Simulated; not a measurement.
Sr5S4: results and run times by method

Sr5S4 has 9 atoms, and is taken here as neutral and with spin multiplicity 1. A run at the RPA@PBE/def2-TZVP level (313 basis functions) needed 29 s, on 4 threads of an Arm Neoverse V2, building on an earlier run. Every run below took under a minute.

Neighbour distances: Sr–Sr 3.84 to 4.27 Å, Sr–S 2.79 to 2.92 Å. Single points, run with an electronic-structure code. Settings: def2-TZVP (313 functions); no search from other starts; core potential; started from an earlier run. Each run used 4 threads of an Arm Neoverse V2.

Method      Energy (hartree)  Correlation energy (hartree)  HOMO–LUMO gap (eV)  Dipole (D)  Wall time  Notes
PBE-D4      −1746.27949       –                             1.11                3.04        12 s       also forces
r²SCAN-D4   −1746.92439       –                             1.22                –           26 s
BHLYP-D4    −1746.68385       –                             2.72                –           20 s
PBE0-D4     −1746.37871       –                             1.98                –           19 s
r²SCANh-D4  −1746.87778       –                             1.55                –           35 s
MP2         −1744.07599       −1.55789                      –                   –           19 s       20 frozen orbitals
RPA@PBE     −1744.82585       −2.41066                      –                   –           29 s       20 frozen orbitals

No ratio to PBE-D4 is drawn for the higher levels, since the runs differ in settings.

The RPA@PBE run was launched with:
    dft run in.yaml --threads 4 --pin off --events-out ev --progress --plain --max-ram 4787MiB

Times are wall-clock times, each measured once on a shared host, where other jobs can slow it. The program was a development build of December 2026, and later builds may differ in speed. The results hold for the settings shown, and need not be converged.
